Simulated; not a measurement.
# What LDA and CCSD(T) cost for C2H10InN

C2H10InN (SMILES C[NH+](C)[InH3-]) has 14 atoms, and is taken here as neutral and with spin multiplicity 1. A run at the CCSD(T)/def2-TZVPP level (283 basis functions) finished in 6.4 min, on 4 threads of an Arm Neoverse V1.

Neighbour distances include: In–N 2.37 Å, C–N 1.46 Å, In–H 1.74 Å, N–H 1.01 Å. Single points, run with an electronic-structure code. Settings: core potential. Hardware for each run: 4 threads of an Arm Neoverse V1.

| Method | Basis | Energy (hartree) | Correlation energy (hartree) | HOMO–LUMO gap (eV) | Dipole (D) | Wall time | Notes |
| --- | --- | --- | --- | --- | --- | --- | --- |
| LDA | def2-TZVPP (283 functions) | −325.56416 | – | 5.05 | – | 1.6 s |  |
| revPBE-D4 | def2-TZVPP (283 functions) | −327.17127 | – | 5.27 | – | 2.7 s |  |
| B97M-V | def2-TZVPP (283 functions) | −327.14167 | – | 5.67 | – | 13 s |  |
| r²SCAN-D4 | def2-TZVPP (283 functions) | −327.12643 | – | 5.94 | 4.60 | 6.5 s | also forces |
| HSE06-D4 | def2-TZVPP (283 functions) | −326.96565 | – | 6.36 | – | 4.2 s |  |
| PBE0-D4 | def2-TZVPP (283 functions) | −326.97680 | – | 7.11 | – | 3.8 s |  |
| r²SCAN0-D4 | def2-TZVPP (283 functions) | −327.08111 | – | 7.59 | – | 6.5 s |  |
| PBE-QIDH | def2-TZVPP (283 functions) | −326.74981 | – | – | – | 8.0 s | 7 frozen orbitals |
| MP2 | def2-QZVPP (553 functions) | −326.36694 | −1.12104 | – | – | 36 s | 7 frozen orbitals |
| RPA@PBE | def2-TZVPP (283 functions) | −326.64362 | −1.46113 | – | – | 9.0 s | 7 frozen orbitals |
| CCSD(T) | def2-TZVPP (283 functions) | −326.20819 | −0.97054 | – | – | 6.4 min | 7 frozen orbitals |

At the same numerical settings on the same kind of machine, PBE-QIDH/def2-TZVPP took about 4.9 times as long as LDA/def2-TZVPP, RPA@PBE/def2-TZVPP about 5.5 times and CCSD(T)/def2-TZVPP about 230 times. No ratio to LDA/def2-TZVPP is drawn for r²SCAN-D4/def2-TZVPP or MP2/def2-QZVPP, since the runs differ in settings.

The CCSD(T)/def2-TZVPP run was launched with `dft run in.yaml --threads 4 --pin off --events-out ev --progress --plain --max-ram 10444MiB`.

Times are wall-clock times, each measured once on a host shared with other jobs, which makes it rough. The program was a development build of December 2026, and later builds may differ in speed. Unless noted, its times include a search for a lower state from other starts. Results belong to these settings; their convergence is not shown here.
